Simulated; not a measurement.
# The cost of calculations on Os2O2

Os2O2 has 4 atoms, and is taken here as neutral and with spin multiplicity 1. A run at the PBE0-D4/def2-TZVP level (142 basis functions) finished in 3.0 s, on 4 threads of an Arm Neoverse V1, building on an earlier run.

Neighbour distances: Os–Os 2.41 Å, Os–O 1.65 to 1.94 Å. Single points, run with an electronic-structure code. Settings: def2-TZVP (142 functions); no search from other starts; core potential; started from an earlier run. Each one ran with 4 threads of an Arm Neoverse V1.

| Method | Energy (hartree) | HOMO–LUMO gap (eV) | Wall time |
| --- | --- | --- | --- |
| PBE-D4 | −331.77988 | – | 1.5 s |
| r²SCAN-D4 | −331.81041 | 0.01 | 3.9 s |
| PBE0-D4 | −331.58469 | 1.86 | 3.0 s |

No ratio to PBE-D4 is drawn for r²SCAN-D4 or PBE0-D4, because of a start from an earlier run.

The PBE0-D4 run was launched with `dft run in.yaml --threads 4 --pin off --events-out ev --progress --plain --max-ram 3916MiB`.

Times are wall-clock times, each measured once on a shared host, where other jobs can slow it. The times of the program are those of a development build of December 2026. The results hold for the settings shown, and need not be converged.
